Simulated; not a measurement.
# Co16H at 3 levels of theory: results, times and hardware

The system is a slab of composition Co16H. A run at the r²SCAN level (17 atoms, 6×6×1 k mesh) finished in 31 s, on one NVIDIA H100 GPU and 2 threads of an AMD EPYC 7R13 (Zen 3). Every run below took under five minutes.

Cell: 17 atoms, edges of 5.020, 5.020 and 22.607 Å, angles of 90°, 90° and 60°. Single points with forces, computed with an electronic-structure code. Settings: a 6×6×1 k mesh; spin-polarised.

| Method | Basis | Gap (eV) | Largest force (eV/Å) | Net moment (μB) | Wall time | Hardware |
| --- | --- | --- | --- | --- | --- | --- |
| PBE | PAW, 420 eV | none | 0.749 | 27.47 | 2.1 min | 4 threads, Intel Xeon 6975P-C (Granite Rapids) |
| RPBE | PAW, 420 eV | none | 0.768 | 27.65 | 2.2 min | 4 threads, Intel Xeon 6975P-C (Granite Rapids) |
| r²SCAN | PAW, 500 eV | none | 0.902 | 29.29 | 31 s | 1 × NVIDIA H100 + 2 threads, AMD EPYC 7R13 (Zen 3) |

No ratio to PBE is drawn for r²SCAN, since the runs differ in hardware and settings. The forces show that the atoms are well away from equilibrium.

Times are wall-clock times, each measured once on a shared host, where other jobs can slow it. Other jobs may have used the GPU too. The times of the program are those of a development build of December 2026. Results belong to these settings; their convergence is not shown here.
